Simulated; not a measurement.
CH5ClNSi at 11 levels of theory: results, times and hardware

CH5ClNSi (SMILES C[Si](N)Cl) has 9 atoms, and is taken here as neutral and with spin multiplicity 2. A run at the CCSD(T)/def2-TZVPP level (216 basis functions) needed 3.6 min, on 4 threads of an Arm Neoverse V1. Every run below took under five minutes.

Neighbour distances include: Si–Cl 2.08 Å, Si–N 1.72 Å, Si–C 1.87 Å, N–H 1.01 Å. Single points, computed with an electronic-structure code. Settings: unrestricted. Each run used 4 threads of an Arm Neoverse V1.

Method     Basis                       Energy (hartree)  Correlation energy (hartree)  Dipole (D)  Wall time  Notes
BLYP-D4    def2-TZVPP (216 functions)  −845.64163        –                             –           2.6 s
revPBE-D4  def2-TZVPP (216 functions)  −845.52227        –                             –           2.6 s
B97M-V     def2-TZVPP (216 functions)  −845.47305        –                             –           11 s
r²SCAN-D4  def2-TZVPP (216 functions)  −845.56900        –                             2.59        6.5 s      also forces
HSE06-D4   def2-TZVPP (216 functions)  −845.27617        –                             –           4.1 s
LC-ωPBE    def2-TZVPP (216 functions)  −845.40169        –                             –           3.2 s
PBE0-D4    def2-TZVPP (216 functions)  −845.29623        –                             –           4.0 s
B2PLYP     def2-TZVPP (216 functions)  −845.34187        –                             –           5.5 s      12 frozen orbitals
MP2        def2-QZVPP (404 functions)  −844.55025        −0.73575                      –           18 s       12 frozen orbitals
RPA@PBE    def2-TZVPP (216 functions)  −844.88409        −1.14509                      –           6.0 s      12 frozen orbitals
CCSD(T)    def2-TZVPP (216 functions)  −844.54208        −0.75451                      –           3.6 min    12 frozen orbitals

No ratio to BLYP-D4/def2-TZVPP is drawn for the higher levels, because of different settings or searches for a lower state.

The CCSD(T)/def2-TZVPP run was launched with:
    dft run in.yaml --threads 4 --pin off --events-out ev --progress --plain --max-ram 10444MiB

Each time is the wall time of a single run on a host shared with other jobs, which makes it rough. The program was a development build of December 2026, and later builds may differ in speed. Unless noted, its times include a search for a lower state from other starts. The results hold for the settings shown, and need not be converged.
